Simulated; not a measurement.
# What PBE and CCSD(T) cost for Li5Te3

Li5Te3 has 8 atoms, and is taken here as neutral and with spin multiplicity 2. A run at the CCSD(T)/def2-SVP level (123 basis functions) finished in 3.1 min, on 4 threads of an Arm Neoverse V1, building on an earlier run.

Neighbour distances: Li–Te 2.45 to 2.99 Å, Li–Li 2.92 to 2.93 Å. Single points, run with an electronic-structure code. Settings: unrestricted; no search from other starts; core potential; started from an earlier run. Each run used 4 threads of an Arm Neoverse V1.

| Method | Basis | Energy (hartree) | Correlation energy (hartree) | Dipole (D) | Wall time | Notes |
| --- | --- | --- | --- | --- | --- | --- |
| BLYP-D4 | def2-TZVP (220 functions) | −841.85556 | – | – | 8.5 s |  |
| PBE-D4 | def2-TZVP (220 functions) | −841.88304 | – | 8.63 | 8.0 s | also forces |
| r²SCAN-D4 | def2-TZVP (220 functions) | −842.31354 | – | – | 17 s |  |
| HF | def2-TZVP (220 functions) | −838.60969 | – | – | 23 s |  |
| HSE06-D4 | def2-TZVP (220 functions) | −841.95574 | – | – | 18 s |  |
| PBE0-D4 | def2-TZVP (220 functions) | −841.96489 | – | – | 17 s |  |
| MP2 | def2-TZVP (220 functions) | −840.18609 | −1.57636 | – | 15 s | 12 frozen orbitals |
| CCSD(T) | def2-SVP (123 functions) | −838.99501 | −0.43480 | – | 3.1 min | 12 frozen orbitals |

No ratio to PBE-D4/def2-TZVP is drawn for the higher levels, since the runs differ in settings.

The CCSD(T)/def2-SVP run was launched with `dft run in.yaml --threads 4 --pin off --events-out ev --progress --plain --max-ram 4787MiB`.

Each time is the wall time of a single run on a shared host, where other jobs can slow it. The times of the program are those of a development build of December 2026. The results hold for the settings shown, and need not be converged.
